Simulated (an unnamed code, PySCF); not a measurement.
# BSiPH6O at 4 levels of theory: results, times and hardware

BSiPH6O (SMILES [SiH3]OBP) has 10 atoms, and is taken here as neutral and with spin multiplicity 1. A run at the CCSD(T)/def2-SVP level (94 basis functions) took 7.2 s in the unnamed code, on 2 threads of an AMD EPYC (Zen 3).

Neighbour distances include: Si–O 1.68 Å, B–P 1.93 Å, B–O 1.35 Å, P–H 1.42 to 1.43 Å. Single points, run with the unnamed code. Each one ran with 2 threads of an AMD EPYC (Zen 3).

| Method | Basis | Energy (hartree) | Correlation energy (hartree) | Wall time | Notes |
| --- | --- | --- | --- | --- | --- |
| MP2 | def2-TZVPP (230 functions) | −733.47257 | −0.61720 | 8.4 s | 12 frozen orbitals |
| CCSD(T) | def2-SVP (94 functions) | −733.06809 | −0.56001 | 7.2 s | 12 frozen orbitals |

No ratio is drawn from the two times, since the runs differ in settings.

Another geometry was used too. Neighbour distances include: Si–O 1.62 Å, B–P 1.89 Å, B–O 1.35 Å, P–H 1.36 to 1.42 Å. TDDFT calculation with polarisability, run with PySCF 2.14.0 (with in-house routines). Settings: def2-SVPD (139 functions); density fitting; PBE0 (5 singlets and 2 triplets). Result: lowest singlet excitation 4.98 eV, HOMO–LUMO gap 6.30 eV.

Another geometry was used too. Neighbour distances include: Si–O 1.62 Å, B–P 1.92 Å, B–O 1.31 Å, P–H 1.38 Å. Single point, run with the unnamed code. Settings: def2-SVP (94 functions); no search from other starts. r²SCAN-D4 took 2.1 s on 2 threads of an AMD EPYC (Zen 3). Result: energy −734.19445 hartree.

The CCSD(T)/def2-SVP run was launched with `dft run input.yaml --threads 2 --pin off --max-ram 4350MiB --events-out events.jsonl --progress --plain --runs-dir runs`.

Times are wall-clock times, each measured once on a host shared with other jobs, which makes it rough. The unnamed code was a development build of December 2026, and later builds may differ in speed. Unless noted, its times include a search for a lower state from other starts. The results hold for the settings shown, and need not be converged.
